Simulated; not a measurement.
# How long does CCSD(T) take for CH6AlClSSi?

CH6AlClSSi (SMILES C[SiH](Cl)[S][AlH2]) has 11 atoms, and is taken here as neutral and with spin multiplicity 1. A run at the CCSD(T)/def2-TZVPP level (283 basis functions) took 3.6 min, on 4 threads of an Arm Neoverse V1. Every run below took under five minutes.

Neighbour distances include: Si–Cl 2.06 Å, Si–S 2.14 Å, Al–S 2.18 Å, Si–C 1.85 Å. Single points, computed with an electronic-structure code. Each run used 4 threads of an Arm Neoverse V1.

| Method | Basis | Energy (hartree) | Correlation energy (hartree) | HOMO–LUMO gap (eV) | Dipole (D) | Wall time | Notes |
| --- | --- | --- | --- | --- | --- | --- | --- |
| LDA | def2-TZVPP (283 functions) | −1426.73800 | – | 4.18 | – | 1.9 s |  |
| revPBE-D4 | def2-TZVPP (283 functions) | −1431.95775 | – | 4.37 | – | 3.1 s |  |
| B97M-V | def2-TZVPP (283 functions) | −1431.87603 | – | 4.80 | – | 13 s |  |
| r²SCAN-D4 | def2-TZVPP (283 functions) | −1432.08487 | – | 4.89 | 2.20 | 7.5 s | also forces |
| HF | x2c-TZVPPall (283 functions) | −1432.98141 | – | – | 2.50 | 6.5 s | also forces |
| CAM-B3LYP-D4 | def2-TZVPP (283 functions) | −1432.23473 | – | 8.41 | – | 6.5 s |  |
| HSE06-D4 | def2-TZVPP (283 functions) | −1431.61730 | – | 5.44 | – | 6.0 s |  |
| PBE0-D4 | def2-TZVPP (283 functions) | −1431.64843 | – | 6.21 | – | 5.5 s |  |
| B2PLYP | def2-TZVPP (283 functions) | −1431.68056 | – | – | – | 8.0 s | 21 frozen orbitals |
| MP2 | def2-QZVPP (517 functions) | −1430.28463 | −0.80598 | – | – | 30 s | 21 frozen orbitals |
| RPA@PBE | def2-TZVPP (283 functions) | −1430.67272 | −1.30138 | – | – | 6.5 s | 21 frozen orbitals |
| CCSD(T) | def2-TZVPP (283 functions) | −1430.28135 | −0.84451 | – | – | 3.6 min | 21 frozen orbitals |

With matching settings and hardware, B2PLYP/def2-TZVPP took about 4.2 times as long as LDA/def2-TZVPP, RPA@PBE/def2-TZVPP about 3.4 times and CCSD(T)/def2-TZVPP about 110 times. No ratio to LDA/def2-TZVPP is drawn for r²SCAN-D4/def2-TZVPP or MP2/def2-QZVPP, since the runs differ in settings.

The CCSD(T)/def2-TZVPP run was launched with `dft run in.yaml --threads 4 --pin off --events-out ev --progress --plain --max-ram 10444MiB`.

Times are wall-clock times, each measured once on a shared host, where other jobs can slow it. The times of the program are those of a development build of December 2026. Unless noted, its times include a search for a lower state from other starts. Results belong to these settings; their convergence is not shown here.
